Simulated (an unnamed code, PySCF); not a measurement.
# What r²SCAN cost for C6H9

C6H9 (SMILES CC#C[C+](C)C) has 15 atoms, and is taken here with a charge of +1 and with spin multiplicity 1.

Neighbour distances: C–C 1.22 to 1.46 Å, C–H 1.09 Å. Single points, computed with the unnamed code. Hardware for each run: 2 threads of an Intel Xeon at 2.7 GHz.

| Method | Basis | Energy (hartree) | Wall time | Notes |
| --- | --- | --- | --- | --- |
| r²SCAN-D4 | def2-SVP (129 functions) | −233.39445 | 2.4 s | no search from other starts |
| HF | STO-3G (39 functions) | −229.38106 | 0.39 s |  |

No cost ratio is given, since the runs differ in settings.

Another geometry was used too. Neighbour distances: C–C 1.23 to 1.47 Å, C–H 1.10 to 1.11 Å. Single point, computed with PySCF 2.14.0 (with in-house routines). Settings: def2-TZVP (240 functions); density fitting; ωB97X-D3(BJ) on 1 thread of an Arm Neoverse V1. Result: energy −233.91488 hartree, HOMO–LUMO gap 9.01 eV.

The r²SCAN-D4/def2-SVP run was launched with `dft run input.yaml --threads 2 --pin off --max-ram 4350MiB --events-out events.jsonl --progress --plain --runs-dir runs`.

Each time is the wall time of a single run on a host shared with other jobs, which makes it rough. The unnamed code was a development build of December 2026, and later builds may differ in speed. Unless noted, its times include a search for a lower state from other starts. Results belong to these settings; their convergence is not shown here.
